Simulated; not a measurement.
# CHClFGe: results and run times by method

CHClFGe has 5 atoms, and is taken here with a charge of +1 and with spin multiplicity 1. A run at the r²SCAN-D4/def2-SVP level (83 basis functions) took 2.9 s, on 1 thread of an Intel Xeon Platinum 8259CL (Cascade Lake).

Neighbour distances: Ge–Cl 2.07 Å, C–F 1.22 Å, Ge–H 1.75 Å. No bond of normal length joins CF and GeHCl, which come within 2.39 Å. Single points, computed with an electronic-structure code. Hardware for each run: 1 thread of an Intel Xeon Platinum 8259CL (Cascade Lake).
- r²SCAN-D4 (def2-SVP, 83 functions; no search from other starts): 2.9 s; energy −2674.64911 hartree, HOMO–LUMO gap 0.31 eV
- HF (STO-3G, 38 functions): 0.49 s; energy −2641.92071 hartree

No ratio is drawn from the two times, since the runs differ in settings.

The r²SCAN-D4/def2-SVP run was launched with `dft run input.yaml --threads 1 --pin off --max-ram 2610MiB --events-out events.jsonl --progress --plain --runs-dir runs`.

Each time is the wall time of a single run on a shared host, where other jobs can slow it. The times of the program are those of a development build of December 2026. Unless noted, its times include a search for a lower state from other starts. Results belong to these settings; their convergence is not shown here.
